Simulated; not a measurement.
# Timings for C2H6ClFSn: HF and r²SCAN

C2H6ClFSn (SMILES C[CH](F)[SnH2][Cl]) has 11 atoms, and is taken here as neutral and with spin multiplicity 1. A run at the r²SCAN-D4/def2-SVP level (116 basis functions) took 1.6 s, on 2 threads of an Intel Xeon Platinum 8375C (Ice Lake). Every run below took under ten seconds.

Neighbour distances include: Sn–Cl 2.30 Å, Sn–C 2.25 Å, C–F 1.37 Å, C–C 1.51 Å. Single points, run with an electronic-structure code. Each one ran with 2 threads of an Intel Xeon Platinum 8375C (Ice Lake).

| Method | Basis | Energy (hartree) | HOMO–LUMO gap (eV) | Wall time | Notes |
| --- | --- | --- | --- | --- | --- |
| r²SCAN-D4 | def2-SVP (116 functions) | −853.84800 | 5.58 | 1.6 s | no search from other starts; core potential |
| HF | STO-3G (57 functions) | −6594.29914 | – | 0.64 s |  |

No cost ratio is given, since the runs differ in settings.

The r²SCAN-D4/def2-SVP run was launched with `dft run input.yaml --threads 2 --pin off --max-ram 4350MiB --events-out events.jsonl --progress --plain --runs-dir runs`.

Times are wall-clock times, each measured once on a host shared with other jobs, which makes it rough. The times of the program are those of a development build of December 2026. Unless noted, its times include a search for a lower state from other starts. The results hold for the settings shown, and need not be converged.
